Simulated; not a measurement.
# How long does ωB97X take for MoH2O3F2?

MoH2O3F2 has 8 atoms, and is taken here with a charge of −1 and with spin multiplicity 2. A run at the ωB97X/cc-pVTZ-DK level (255 basis functions) took 31 s, on 4 threads of an Intel Xeon Platinum 8259CL (Cascade Lake). Every run below took under a minute.

Neighbour distances: Mo–F 1.84 to 1.86 Å, Mo–O 1.65 to 1.87 Å, O–H 0.96 Å. Single points with forces, run with an electronic-structure code. Each one ran with 4 threads of an Intel Xeon Platinum 8259CL (Cascade Lake).

| Method | Basis | Energy (hartree) | Wall time | Notes |
| --- | --- | --- | --- | --- |
| revPBE | def2-mTZVPP (163 functions) | −495.11036 | 6.0 s | restricted open-shell; core potential |
| ωB97X | cc-pVTZ-DK (255 functions) | −4475.75411 | 31 s | unrestricted |

No cost ratio is given, since the runs differ in settings.

The ωB97X/cc-pVTZ-DK run was launched with `dft run in.yaml --threads 4 --pin off --events-out ev --progress --plain --max-ram 10444MiB`.

Times are wall-clock times, each measured once on a shared host, where other jobs can slow it. The program was a development build of December 2026, and later builds may differ in speed. Unless noted, its times include a search for a lower state from other starts. The results hold for the settings shown, and need not be converged.
